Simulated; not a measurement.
What HF and r²SCAN cost for BSi2H5Cl

BSi2H5Cl (SMILES [SiH2+][BH2-][SiH]Cl) has 9 atoms, and is taken here as neutral and with spin multiplicity 2. A run at the r²SCAN-D4/def2-SVP level (93 basis functions) took 2.9 s, on 2 threads of an Intel Xeon Platinum 8259CL (Cascade Lake). Every run below took under ten seconds.

Neighbour distances: Si–Cl 2.07 Å, B–Si 1.95 to 1.97 Å, Si–H 1.47 to 1.48 Å, B–H 1.19 Å. Single points, run with an electronic-structure code. Settings: unrestricted. Hardware for each run: 2 threads of an Intel Xeon Platinum 8259CL (Cascade Lake).

Method     Basis                    Energy (hartree)  Wall time  Notes
r²SCAN-D4  def2-SVP (93 functions)  −1066.56285       2.9 s      no search from other starts
HF         STO-3G (37 functions)    −1053.03310       0.32 s

No cost ratio is given, since the runs differ in settings.

The r²SCAN-D4/def2-SVP run was launched with:
    dft run input.yaml --threads 2 --pin off --max-ram 4350MiB --events-out events.jsonl --progress --plain --runs-dir runs

Times are wall-clock times, each measured once on a shared host, where other jobs can slow it. The times of the program are those of a development build of December 2026. Unless noted, its times include a search for a lower state from other starts. Results belong to these settings; their convergence is not shown here.
